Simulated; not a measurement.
# CH2GaO at 2 levels of theory: results, times and hardware

CH2GaO (SMILES [CH][O][Ga].[H]) has 5 atoms, and is taken here as neutral and with spin multiplicity 2. A run at the r²SCAN-D4/def2-SVP level (70 basis functions) needed 3.6 s, on 1 thread of an Arm Neoverse V1.

Neighbour distances: Ga–O 2.19 Å, C–O 1.21 Å, C–H 1.14 Å. No bond of normal length joins CHGaO and H, which come within 1.71 Å. Single points, computed with an electronic-structure code. Settings: unrestricted. Hardware for each run: 1 thread of an Arm Neoverse V1.

| Method | Basis | Energy (hartree) | Wall time | Notes |
| --- | --- | --- | --- | --- |
| r²SCAN-D4 | def2-SVP (70 functions) | −2038.86128 | 3.6 s | no search from other starts |
| HF | STO-3G (30 functions) | −2013.22381 | 3.3 s |  |

No ratio is drawn from the two times, since the runs differ in settings. ⟨S²⟩ of the unrestricted determinant reaches 2.04, against 0.75 for a pure spin state.

The r²SCAN-D4/def2-SVP run was launched with `dft run input.yaml --threads 1 --pin off --max-ram 2610MiB --events-out events.jsonl --progress --plain --runs-dir runs`.

Times are wall-clock times, each measured once on a host shared with other jobs, which makes it rough. The times of the program are those of a development build of December 2026. Unless noted, its times include a search for a lower state from other starts. Results belong to these settings; their convergence is not shown here.
